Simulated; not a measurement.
# C5H5ClN2: results and run times by method

C5H5ClN2 (SMILES Cc1cnc(Cl)cn1) has 13 atoms, and is taken here as neutral and with spin multiplicity 1. A run at the CCSD(T)/def2-SVP level (141 basis functions) finished in 94 s, on 2 threads of an Intel Xeon at 2.5 GHz (Skylake/Cascade Lake). Every run below took under five minutes.

Neighbour distances: C–Cl 1.74 Å, C–N 1.32 to 1.34 Å, C–C 1.40 to 1.50 Å, C–H 1.10 Å. Single points, run with an electronic-structure code. Each run used 2 threads of an Intel Xeon at 2.5 GHz (Skylake/Cascade Lake).
- MP2 (def2-TZVPP, 329 functions; 12 frozen orbitals): 47 s; energy −762.13538 hartree, correlation energy −1.37811 hartree
- CCSD(T) (def2-SVP, 141 functions; 12 frozen orbitals): 94 s; energy −761.46319 hartree, correlation energy −1.20157 hartree

No ratio is drawn from the two times, since the runs differ in settings.

Another geometry was used too. Neighbour distances: C–Cl 1.72 Å, C–N 1.32 to 1.33 Å, C–C 1.39 to 1.49 Å, C–H 1.08 to 1.09 Å. Single point, computed with an electronic-structure code. Settings: def2-SVP (141 functions); no search from other starts. r²SCAN-D4 took 6.9 s on 2 threads of an Intel Xeon at 2.5 GHz (Skylake/Cascade Lake). Result: energy −762.67122 hartree, HOMO–LUMO gap 3.92 eV.

The CCSD(T)/def2-SVP run was launched with `dft run input.yaml --threads 2 --pin off --max-ram 5220MiB --events-out events.jsonl --progress --plain --runs-dir runs`.

Each time is the wall time of a single run on a shared host, where other jobs can slow it. The program was a development build of December 2026, and later builds may differ in speed. Unless noted, its times include a search for a lower state from other starts. The results hold for the settings shown, and need not be converged.
